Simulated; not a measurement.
# LiSiNHF: results and run times by method

LiSiNHF has 5 atoms, and is taken here with a charge of +1 and with spin multiplicity 2. A run at the r²SCAN-D4/def2-SVP level (60 basis functions) took 6.7 s, on 1 thread of an Intel Xeon at 2.5 GHz (Skylake/Cascade Lake). Every run below took under ten seconds.

Neighbour distances include: Si–F 1.66 Å, Si–N 1.61 Å, Li–Si 2.77 Å, Li–F 1.77 Å. Single points, run with an electronic-structure code. Settings: unrestricted. Each run used 1 thread of an Intel Xeon at 2.5 GHz (Skylake/Cascade Lake).
- r²SCAN-D4 (def2-SVP, 60 functions; no search from other starts): 6.7 s; energy −451.67186 hartree
- HF (STO-3G, 25 functions): 2.6 s; energy −445.15953 hartree

No cost ratio is given, since the runs differ in settings. A busy host probably lengthened the run of HF/STO-3G.

The r²SCAN-D4/def2-SVP run was launched with `dft run input.yaml --threads 1 --pin off --max-ram 2610MiB --events-out events.jsonl --progress --plain --runs-dir runs`.

Times are wall-clock times, each measured once on a host shared with other jobs, which makes it rough. The program was a development build of December 2026, and later builds may differ in speed. Unless noted, its times include a search for a lower state from other starts. Results belong to these settings; their convergence is not shown here.
